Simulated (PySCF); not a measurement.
How long does PBE0 take for C11H15Cl?

C11H15Cl (SMILES C#CC1CCC2(C1)CC(CCl)C2) has 27 atoms, and is taken here as neutral and with spin multiplicity 1. An NMR calculation at the PBE0/pcSseg-1 level (286 basis functions) took 45 s in PySCF, on 2 threads of an Intel Xeon Gold 6455B. Every run below took under a minute.

Neighbour distances: C–Cl 1.79 Å, C–C 1.21 to 1.55 Å, C–H 1.07 to 1.10 Å. NMR calculations, run with PySCF 2.14.0 (with in-house routines). Settings: pcSseg-1 (286 functions); density fitting. Each one ran with 2 threads of an Intel Xeon Gold 6455B.

Method    Mean C shielding (ppm)  Mean H shielding (ppm)  HOMO–LUMO gap (eV)  Wall time  Notes
PBE0      134.7                   29.22                   8.43                45 s       also field gradients
mPW1PW91  134.0                   29.27                   8.46                43 s

No cost ratio is given, since the runs differ in settings.

Each time is the wall time of a single run on a host shared with other jobs, which makes it rough. Results belong to these settings; their convergence is not shown here.
